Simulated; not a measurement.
Sb5 at 8 levels of theory: results, times and hardware

Sb5 has 5 atoms, and is taken here with a charge of +1 and with spin multiplicity 1. A run at the CCSD(T)/def2-SVP level (130 basis functions) took 74 s, on 4 threads of an AMD EPYC 7R43 (Zen 3), building on an earlier run. Every run below took under five minutes.

Neighbour distances: Sb–Sb 2.81 to 2.96 Å. Single points, computed with an electronic-structure code. Settings: no search from other starts; core potential; started from an earlier run. Each one ran with 4 threads of an AMD EPYC 7R43 (Zen 3).

Method     Basis                      Energy (hartree)  Correlation energy (hartree)  HOMO–LUMO gap (eV)  Wall time  Notes
PBE-D4     def2-TZVP (250 functions)  −1201.24648       –                             1.95                6.5 s      also forces
r²SCAN-D4  def2-TZVP (250 functions)  −1201.70234       –                             2.13                13 s
HF         def2-TZVP (250 functions)  −1196.23998       –                             7.54                18 s
BHLYP-D4   def2-TZVP (250 functions)  −1200.91148       –                             4.68                17 s
LC-ωPBE    def2-TZVP (250 functions)  −1201.31672       –                             7.10                9.5 s
PBE0-D4    def2-TZVP (250 functions)  −1201.28184       –                             3.32                20 s
MP2        def2-TZVP (250 functions)  −1197.96332       −1.72332                      –                   19 s       20 frozen orbitals
CCSD(T)    def2-SVP (130 functions)   −1196.80794       −0.60993                      –                   74 s       20 frozen orbitals

No ratio to PBE-D4/def2-TZVP is drawn for the higher levels, since the runs differ in settings.

The CCSD(T)/def2-SVP run was launched with:
    dft run in.yaml --threads 4 --pin off --events-out ev --progress --plain --max-ram 4787MiB

Times are wall-clock times, each measured once on a shared host, where other jobs can slow it. The times of the program are those of a development build of December 2026. Results belong to these settings; their convergence is not shown here.
